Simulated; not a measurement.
# Li2Y2Sn at 2 levels of theory: results, times and hardware

The system is a crystal of composition Li2Y2Sn. A run at the r²SCAN level (10 atoms, 6×6×8 k mesh) took 49 s, on 1 thread of an Intel Xeon 6975P-C (Granite Rapids).

Cell: 10 atoms, space group P4/mbm, edges of 7.042, 7.042 and 4.724 Å, angles of 90°, 23.42 Å³ per atom. Single points with forces and stress, computed with an electronic-structure code. Settings: a 6×6×8 k mesh; no spin polarisation. Hardware for each run: 1 thread of an Intel Xeon 6975P-C (Granite Rapids).

| Method | Basis | Gap (eV) | Pressure (GPa) | Largest force (eV/Å) | Wall time | Notes |
| --- | --- | --- | --- | --- | --- | --- |
| PBE | PAW, 420 eV | none | 0.0 | 0.002 | 2.5 min | also bands on a path, DOS, Bader charges, populations and fields on a grid |
| r²SCAN | PAW, 500 eV | none | 0.1 | 0.033 | 49 s |  |

No cost ratio is given, since the runs differ in settings.

The r²SCAN run was launched with `dft run input.yaml --threads 1 --pin off --max-ram 2560MiB --backend cpu --events-out ev --progress --plain --runs-dir out`.

Each time is the wall time of a single run on a host shared with other jobs, which makes it rough. The program was a development build of December 2026, and later builds may differ in speed. The results hold for the settings shown, and need not be converged.
